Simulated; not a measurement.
# Timings for C2H7FSi2: PBE, CCSD(T) and more

C2H7FSi2 (SMILES F[SiH2]C1C[SiH2]1) has 12 atoms, and is taken here as neutral and with spin multiplicity 1. A run at the CCSD(T)/def2-TZVPP level (275 basis functions) took 3.3 min, on 4 threads of an Arm Neoverse V1. Every run below took under five minutes.

Neighbour distances include: Si–F 1.60 Å, Si–C 1.83 to 1.85 Å, C–C 1.56 Å, Si–H 1.48 to 1.49 Å. Single points, computed with an electronic-structure code. Each one ran with 4 threads of an Arm Neoverse V1.

| Method | Basis | Energy (hartree) | Correlation energy (hartree) | HOMO–LUMO gap (eV) | Dipole (D) | Wall time | Notes |
| --- | --- | --- | --- | --- | --- | --- | --- |
| PBE-D4 | def2-TZVPP (275 functions) | −758.87167 | – | 5.26 | 1.95 | 3.0 s | also forces |
| r²SCAN-D4 | def2-TZVPP (275 functions) | −759.23494 | – | 5.77 | 1.99 | 7.0 s | also forces |
| B3LYP-D4 | def2-TZVPP (275 functions) | −759.43814 | – | 6.73 | 2.02 | 6.0 s | also forces |
| PBE0-D4 | def2-TZVPP (275 functions) | −758.94405 | – | 7.17 | – | 3.5 s |  |
| ωB97X-V | def2-TZVPP (275 functions) | −759.22972 | – | 11.37 | – | 8.5 s |  |
| B2PLYP | def2-TZVPP (275 functions) | −759.00422 | – | – | – | 6.5 s | 13 frozen orbitals |
| MP2 | def2-QZVPP (521 functions) | −758.16668 | −0.89899 | – | – | 28 s | 13 frozen orbitals |
| CCSD(T) | def2-TZVPP (275 functions) | −758.15643 | −0.91556 | – | – | 3.3 min | 13 frozen orbitals |

On like hardware and at like settings, r²SCAN-D4/def2-TZVPP took about 2.4 times as long as PBE-D4/def2-TZVPP, and B3LYP-D4/def2-TZVPP about 2.0 times. No ratio to PBE-D4/def2-TZVPP is drawn for the other higher levels, since the runs differ in settings.

The CCSD(T)/def2-TZVPP run was launched with `dft run in.yaml --threads 4 --pin off --events-out ev --progress --plain --max-ram 10444MiB`.

Each time is the wall time of a single run on a shared host, where other jobs can slow it. The times of the program are those of a development build of December 2026. Unless noted, its times include a search for a lower state from other starts. The results hold for the settings shown, and need not be converged.
